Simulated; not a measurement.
# Timings for C4H3ClF2: PBE, B3LYP and more

C4H3ClF2 (SMILES C#C.FC=C(F)Cl) has 10 atoms, and is taken here as neutral and with spin multiplicity 1. A geometry optimisation at the B3LYP-D4/def2-TZVPP level (270 basis functions) took 2.3 min, on 4 threads of an Arm Neoverse V1.

Neighbour distances at the start: C–Cl 1.72 Å, C–F 1.33 to 1.35 Å, C–C 1.22 to 1.35 Å, C–H 1.08 to 1.10 Å. No bond of normal length joins C2H2 and C2HClF2, which come within 2.25 Å. Geometry optimisations, run with an electronic-structure code.

| Method | Basis | Energy (hartree) | Dipole (D) | Wall time | Hardware |
| --- | --- | --- | --- | --- | --- |
| PBE-D4 | def2-SVP (117 functions) | −812.99971 | 1.59 | 34 s | 4 threads, Intel Xeon at 2.5 GHz (Skylake/Cascade Lake) |
| r²SCAN-D4 | def2-TZVPP (270 functions) | −813.94024 | 1.47 | 2.2 min | 4 threads, Arm Neoverse V1 |
| HF | 6-31G* (115 functions) | −811.43536 | 2.12 | 3.0 min | 4 threads, Intel Xeon at 2.5 GHz (Skylake/Cascade Lake) |
| B3LYP-D4 | def2-TZVPP (270 functions) | −814.17643 | 1.59 | 2.3 min | 4 threads, Arm Neoverse V1 |
| PBE0-D4 | def2-TZVPP (270 functions) | −813.61748 | 1.50 | 3.6 min | 4 threads, Arm Neoverse N1 |

No ratio to PBE-D4/def2-SVP is drawn for r²SCAN-D4/def2-TZVPP, B3LYP-D4/def2-TZVPP or PBE0-D4/def2-TZVPP, since the runs differ in hardware and settings.

The B3LYP-D4/def2-TZVPP run was launched with `dft run input.yaml --threads 4 --pin off --max-ram 10240MiB --backend cpu --events-out ev --progress --plain --runs-dir out`.

Each time is the wall time of a single run on a shared host, where other jobs can slow it. The times of the program are those of a development build of December 2026. Unless noted, its times include a search for a lower state from other starts. Results belong to these settings; their convergence is not shown here.
